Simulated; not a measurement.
# Timings for C5H5BClN: r²SCAN, CCSD(T) and more

C5H5BClN (SMILES Bc1ccc(Cl)nc1) has 13 atoms, and is taken here as neutral and with spin multiplicity 1. A run at the CCSD(T)/def2-SVP level (141 basis functions) needed 15 s, on 2 threads of an Intel Xeon 6975P-C (Granite Rapids).

Neighbour distances include: C–Cl 1.75 Å, C–N 1.32 to 1.33 Å, C–C 1.39 to 1.41 Å, B–C 1.54 Å. Single points, computed with an electronic-structure code. Hardware for each run: 2 threads of an Intel Xeon 6975P-C (Granite Rapids).

| Method | Basis | Energy (hartree) | Correlation energy (hartree) | Wall time | Notes |
| --- | --- | --- | --- | --- | --- |
| MP2 | def2-TZVPP (329 functions) | −732.23504 | −1.25712 | 10 s | 12 frozen orbitals |
| CCSD(T) | def2-SVP (141 functions) | −731.62683 | −1.10768 | 15 s | 12 frozen orbitals |

No ratio is drawn from the two times, since the runs differ in settings.

Another geometry was used too. Neighbour distances include: C–Cl 1.72 Å, C–N 1.32 Å, C–C 1.38 to 1.41 Å, B–C 1.55 Å. Single point, run with an electronic-structure code. Settings: def2-SVP (141 functions); no search from other starts. r²SCAN-D4 took 1.6 s on 2 threads of an Intel Xeon 6975P-C (Granite Rapids). Result: energy −732.78607 hartree, HOMO–LUMO gap 3.63 eV.

The CCSD(T)/def2-SVP run was launched with `dft run input.yaml --threads 2 --pin off --max-ram 5220MiB --events-out events.jsonl --progress --plain --runs-dir runs`.

Times are wall-clock times, each measured once on a shared host, where other jobs can slow it. The program was a development build of December 2026, and later builds may differ in speed. Unless noted, its times include a search for a lower state from other starts. Results belong to these settings; their convergence is not shown here.
